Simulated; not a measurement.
# How long does CCSD(T) take for CH6AlMgN?

CH6AlMgN has 10 atoms, and is taken here as neutral and with spin multiplicity 1. A run at the CCSD(T)/def2-SVP level (94 basis functions) finished in 5.4 s, on 2 threads of an Arm Neoverse V1. Every run below took under ten seconds.

Neighbour distances include: Mg–Al 2.83 Å, Al–N 1.76 Å, Al–C 1.95 Å, Mg–N 1.95 Å. Single points, run with an electronic-structure code. Each run used 2 threads of an Arm Neoverse V1.

| Method | Basis | Energy (hartree) | Correlation energy (hartree) | HOMO–LUMO gap (eV) | Dipole (D) | Wall time | Notes |
| --- | --- | --- | --- | --- | --- | --- | --- |
| PBE0 | def2-TZVPD (206 functions) | −538.72351 | – | 6.48 | 2.30 | 6.6 s | also forces |
| MP2 | def2-TZVPP (220 functions) | −538.11090 | −0.68741 | – | – | 3.6 s | 8 frozen orbitals |
| CCSD(T) | def2-SVP (94 functions) | −537.64148 | −0.48708 | – | – | 5.4 s | 8 frozen orbitals |

No ratio to PBE0/def2-TZVPD is drawn for MP2/def2-TZVPP or CCSD(T)/def2-SVP, since the runs differ in settings.

Another geometry was used too. Neighbour distances include: Mg–Al 2.84 Å, Al–N 1.75 Å, Al–C 2.04 Å, Mg–N 1.94 Å. Single point, run with an electronic-structure code. Settings: def2-SVP (94 functions); no search from other starts. r²SCAN-D4 took 1.9 s on 2 threads of an Arm Neoverse V1. Result: energy −538.67238 hartree.

The CCSD(T)/def2-SVP run was launched with `dft run input.yaml --threads 2 --pin off --max-ram 4350MiB --events-out events.jsonl --progress --plain --runs-dir runs`.

Times are wall-clock times, each measured once on a shared host, where other jobs can slow it. The times of the program are those of a development build of December 2026. Unless noted, its times include a search for a lower state from other starts. The results hold for the settings shown, and need not be converged.
